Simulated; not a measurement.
# Li7Sn: results and run times by method

Li7Sn has 8 atoms, and is taken here with a charge of −1 and with spin multiplicity 3, which need not be its ground state. A run at the PBE0-D4/def2-TZVPD level (175 basis functions) needed 8.5 s, on 4 threads of an Intel Xeon Platinum 8488C (Sapphire Rapids). Every run below took under a minute.

Neighbour distances: Li–Sn 2.66 to 2.72 Å, Li–Li 2.83 to 3.19 Å. Single points, run with an electronic-structure code. Settings: def2-TZVPD (175 functions); unrestricted; no search from other starts; core potential. Hardware for each run: 4 threads of an Intel Xeon Platinum 8488C (Sapphire Rapids).

| Method | Energy (hartree) | Wall time | Notes |
| --- | --- | --- | --- |
| PBE-D4 | −266.88194 | 5.5 s | started from an earlier run |
| r²SCAN-D4 | −267.08318 | 12 s | started from an earlier run |
| PBE0-D4 | −266.91574 | 8.5 s |  |

No ratio to PBE-D4 is drawn for r²SCAN-D4 or PBE0-D4, because of different settings or a start from an earlier run. The highest filled level lies above zero in at least one run, where the extra charge is then held only by the finite basis. ⟨S²⟩ of the unrestricted determinant reaches 2.17, against 2.00 for a pure spin state.

The PBE0-D4 run was launched with `dft run in.yaml --threads 4 --pin off --events-out ev --progress --plain --max-ram 3916MiB`.

Each time is the wall time of a single run on a shared host, where other jobs can slow it. The times of the program are those of a development build of December 2026. The results hold for the settings shown, and need not be converged.
